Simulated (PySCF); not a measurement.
# Timings for C7H11P: revPBE and PBE0

C7H11P (SMILES C=CC1=C(C)CPC1) has 19 atoms, and is taken here as neutral and with spin multiplicity 1. An NMR calculation at the PBE0/pcSseg-1 level (198 basis functions) took 36 s in PySCF, on 1 thread of an Intel Xeon Platinum 8488C (Sapphire Rapids). Every run below took under a minute.

Neighbour distances: C–P 1.86 Å, C–C 1.33 to 1.51 Å, P–H 1.41 Å, C–H 1.08 to 1.10 Å. NMR calculations, computed with PySCF 2.14.0 (with in-house routines). Settings: density fitting. Hardware for each run: 1 thread of an Intel Xeon Platinum 8488C (Sapphire Rapids).
- revPBE (STO-3G, 55 functions; continuum solvent, chloroform): 8.2 s; mean C shielding 157.7 ppm, mean H shielding 30.28 ppm, HOMO–LUMO gap 4.17 eV
- PBE0 (pcSseg-1, 198 functions; also field gradients and fields on a grid): 36 s; mean C shielding 95.3 ppm, mean H shielding 28.31 ppm, HOMO–LUMO gap 5.61 eV

No cost ratio is given, since the runs differ in settings.

Times are wall-clock times, each measured once on a host shared with other jobs, which makes it rough. Results belong to these settings; their convergence is not shown here.
